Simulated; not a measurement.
# BGe: results and run times by method

BGe has 2 atoms, and is taken here with a charge of +1 and with spin multiplicity 3, which need not be its ground state. A run at the full CI/cc-pVTZ level (73 basis functions) finished in 45 s, on one NVIDIA H100 GPU and 2 threads of an AMD EPYC 7R13 (Zen 3). Every run below took under a minute.

Neighbour distances: B–Ge 2.18 Å. The geometry need not be a minimum. Single points, computed with an electronic-structure code.

| Method | Basis | Energy (hartree) | Correlation energy (hartree) | Wall time | Hardware | Notes |
| --- | --- | --- | --- | --- | --- | --- |
| PBE | cc-pVDZ (41 functions) | −2100.98927 | – | 2.4 s | 1 thread, Arm Neoverse V2 | unrestricted |
| r²SCAN | cc-pVDZ (41 functions) | −2101.30980 | – | 8.0 s | 1 thread, Arm Neoverse V1 | unrestricted |
| HF | cc-pVDZ (41 functions) | −2099.60461 | – | 1.6 s | 1 thread, Arm Neoverse V2 | unrestricted |
| B3LYP | cc-pVDZ (41 functions) | −2101.39425 | – | 1.9 s | 1 thread, Arm Neoverse V2 | unrestricted |
| r²SCANh | cc-pVDZ (41 functions) | −2101.30168 | – | 6.5 s | 1 thread, Arm Neoverse V2 | unrestricted |
| ωB97X-V | cc-pVDZ (41 functions) | −2101.13688 | – | 8.0 s | 1 thread, Arm Neoverse V2 | unrestricted |
| B2PLYP | cc-pVDZ (41 functions) | −2100.90319 | – | 2.3 s | 1 thread, Arm Neoverse V2 | 15 frozen orbitals; unrestricted |
| MP2 | cc-pVDZ (41 functions) | −2099.71469 | −0.11008 | 1.6 s | 1 thread, Arm Neoverse V2 | no frozen orbitals; unrestricted |
| RPA@PBE | cc-pVDZ (41 functions) | −2099.79391 | −0.21103 | 4.3 s | 1 thread, Arm Neoverse V2 | 15 frozen orbitals; unrestricted |
| SC-NEVPT2(6,8) | STO-3G (23 functions) | −2075.80458 | – | 8.5 s | 1 thread, Arm Neoverse V1 | frozen core; restricted open-shell; also forces |
| CCSD | cc-pVDZ (41 functions) | −2099.72310 | −0.11849 | 7.5 s | 1 thread, Arm Neoverse V2 | 15 frozen orbitals; unrestricted |
| CCSD(T) | cc-pVDZ (41 functions) | −2099.72765 | −0.12304 | 11 s | 1 thread, Arm Neoverse V1 | 15 frozen orbitals; unrestricted |
| CCSD(T) | cc-pVTZ (73 functions) | −2099.81703 | −0.13875 | 25 s | 1 thread, AMD EPYC 7R13 (Zen 3) | 15 frozen orbitals; unrestricted; also forces |
| CCSDT | cc-pVDZ (41 functions) | −2116.85270 | −0.12432 | 7.0 s | 1 thread, Arm Neoverse V2 | 15 frozen orbitals; unrestricted; no search from other starts; density fitting; scalar-relativistic; also forces |
| CCSDT(Q) | cc-pVDZ (41 functions) | −2099.72943 | −0.12482 | 13 s | 1 thread, Arm Neoverse V2 | 15 frozen orbitals; unrestricted |
| full CI | cc-pVDZ (41 functions) | −2099.72934 | – | 14 s | 1 thread, Arm Neoverse V2 | 15 frozen orbitals; restricted open-shell |
| full CI | cc-pVTZ (73 functions) | −2099.81886 | – | 45 s | 1 × NVIDIA H100 + 2 threads, AMD EPYC 7R13 (Zen 3) | 15 frozen orbitals; restricted open-shell |

No ratio to PBE/cc-pVDZ is drawn for the higher levels, because of different hardware or settings or searches for a lower state. CCSDT(Q)/cc-pVDZ lies 1.78 millihartree below CCSD(T)/cc-pVDZ.

Another geometry was used too. Neighbour distances: B–Ge 1.99 Å. Single points, run with an electronic-structure code. Settings: unrestricted.

| Method | Basis | Energy (hartree) | Wall time | Hardware | Notes |
| --- | --- | --- | --- | --- | --- |
| PBE | cc-pVTZ (73 functions) | −2101.05601 | 5.5 s | 1 thread, Arm Neoverse V2 |  |
| r²SCAN | def2-QZVPP (146 functions) | −2101.38660 | 9.5 s | 1 × NVIDIA H100 + 2 threads, AMD EPYC 7R13 (Zen 3) |  |
| PBE0 | def2-QZVPP (146 functions) | −2101.11473 | 6.0 s | 1 × NVIDIA H100 + 2 threads, AMD EPYC 7R13 (Zen 3) |  |
| B2PLYP | def2-QZVPP (146 functions) | −2100.97935 | 12 s | 1 × NVIDIA H100 + 2 threads, AMD EPYC 7R13 (Zen 3) | 15 frozen orbitals |

No ratio to PBE/cc-pVTZ is drawn for r²SCAN/def2-QZVPP, PBE0/def2-QZVPP or B2PLYP/def2-QZVPP, since the runs differ in hardware and settings. ⟨S²⟩ of the unrestricted determinant reaches 2.15, against 2.00 for a pure spin state.

The full CI/cc-pVTZ run was launched with `dft run in.yaml --threads 2 --pin off --events-out ev --progress --plain --max-ram 47616MiB --backend cuda --devices 0, --max-vram 37GiB`.

Times are wall-clock times, each measured once on a host shared with other jobs, which makes it rough. Other jobs may have used the GPU too. The times of the program are those of a development build of December 2026. Unless noted, its times include a search for a lower state from other starts. The results hold for the settings shown, and need not be converged.
